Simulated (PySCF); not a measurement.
# How long does PBE0 take for C3H7BO2S?

C3H7BO2S (SMILES OB(O)C1CSC1) has 14 atoms, and is taken here as neutral and with spin multiplicity 1. An NMR calculation at the PBE0/pcSseg-1 level (161 basis functions) needed 13 s in PySCF, on 1 thread of an Arm Neoverse V2.

Neighbour distances include: C–S 1.83 Å, B–O 1.35 Å, C–C 1.54 Å, B–C 1.60 Å. NMR calculation, computed with PySCF 2.14.0 (with in-house routines). Settings: pcSseg-1 (161 functions); density fitting. PBE0 took 13 s on 1 thread of an Arm Neoverse V2. Result: mean C shielding 155.9 ppm, mean H shielding 28.42 ppm, HOMO–LUMO gap 6.08 eV.

Another geometry was used too. Neighbour distances include: C–S 1.82 Å, B–O 1.37 Å, C–C 1.54 Å, B–C 1.58 Å. NMR calculation, computed with PySCF 2.14.0 (with in-house routines). Settings: pcSseg-1 (161 functions); density fitting; continuum solvent, tetrahydrofuran. B97-D took 12 s on 1 thread of an Arm Neoverse V2. Result: mean C shielding 149.4 ppm, mean H shielding 28.00 ppm, HOMO–LUMO gap 4.53 eV.

Times are wall-clock times, each measured once on a host shared with other jobs, which makes it rough. The results hold for the settings shown, and need not be converged.
